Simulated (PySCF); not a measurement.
# C2H6NO at 2 levels of theory: results, times and hardware

C2H6NO (SMILES CNC[O-]) has 10 atoms, and is taken here with a charge of −1 and with spin multiplicity 1. An NMR calculation at the PBE0/pcSseg-1 level (98 basis functions) took 6.2 s in PySCF, on 1 thread of an Arm Neoverse N1.

Neighbour distances: C–O 1.30 Å, C–N 1.44 to 1.51 Å, N–H 1.02 Å, C–H 1.10 to 1.16 Å. NMR calculation, run with PySCF 2.14.0 (with in-house routines). Settings: pcSseg-1 (98 functions); density fitting. PBE0 took 6.2 s on 1 thread of an Arm Neoverse N1. Result: mean C shielding 118.9 ppm, mean H shielding 28.24 ppm, HOMO–LUMO gap 5.18 eV.

The geometry is the same as above. Single point, computed with PySCF 2.14.0 (with in-house routines). Settings: ma-def2-TZVP (176 functions); density fitting. ωB97X-D3(BJ) took 8.2 s on 1 thread of an Arm Neoverse N1. Result: energy −209.93371 hartree, HOMO–LUMO gap 6.53 eV.

Each time is the wall time of a single run on a shared host, where other jobs can slow it. Results belong to these settings; their convergence is not shown here.
